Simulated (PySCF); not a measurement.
# AlBH3O3Cl3 at 9 levels of theory: results, times and hardware

AlBH3O3Cl3 has 11 atoms, and is taken here as neutral and with spin multiplicity 1. A run at the CCSD(T)/def2-SVP level (143 basis functions) needed 1.7 min in PySCF, on 8 threads of an Intel Xeon Platinum 8259CL (Cascade Lake).

Neighbour distances include: B–Cl 1.76 to 2.26 Å, Al–O 1.67 to 1.74 Å, B–O 1.44 Å, Cl–H 1.52 Å. The geometry comes from a search for a transition state. Single points, computed with PySCF 2.14.0. Settings: density fitting. Hardware for each run: 8 threads of an Intel Xeon Platinum 8259CL (Cascade Lake).

| Method | Basis | Energy (hartree) | Correlation energy (hartree) | HOMO–LUMO gap (eV) | Dipole (D) | Wall time | Notes |
| --- | --- | --- | --- | --- | --- | --- | --- |
| PBE-D4 | def2-TZVPP (334 functions) | −1874.84868 | – | 5.33 | 2.19 | 24 s |  |
| SVWN5 | def2-TZVPP (334 functions) | −1868.46714 | – | 5.22 | 2.12 | 18 s |  |
| r²SCAN-D4 | def2-TZVPP (334 functions) | −1875.58183 | – | 6.15 | 2.22 | 43 s |  |
| B3LYP-D4 | def2-TZVPP (334 functions) | −1875.89865 | – | 7.01 | 2.14 | 18 s |  |
| PBE0-D4 | def2-TZVPP (334 functions) | −1874.98006 | – | 7.62 | 2.18 | 17 s |  |
| ωB97M-V | def2-TZVPP (334 functions) | −1875.66359 | – | 11.46 | 2.16 | 93 s |  |
| PBE-QIDH | def2-TZVPP (334 functions) | −1874.60438 | – | – | – | 25 s | 24 frozen orbitals |
| MP2 | def2-TZVPP (334 functions) | −1873.35963 | −1.48722 | – | – | 8.4 s | 24 frozen orbitals |
| CCSD(T) | def2-SVP (143 functions) | −1872.20138 | −1.19947 | – | – | 1.7 min | 24 frozen orbitals |

With matching settings and hardware, r²SCAN-D4/def2-TZVPP took about 1.8 times as long as PBE-D4/def2-TZVPP, ωB97M-V/def2-TZVPP about 3.9 times and PBE-QIDH/def2-TZVPP about 1.1 times. No ratio to PBE-D4/def2-TZVPP is drawn for MP2/def2-TZVPP or CCSD(T)/def2-SVP, because of different settings or possibly different loads on the hosts.

The CCSD(T)/def2-SVP run was launched with `python input.py`.

Each time is the wall time of a single run on a shared host, where other jobs can slow it. The results hold for the settings shown, and need not be converged.
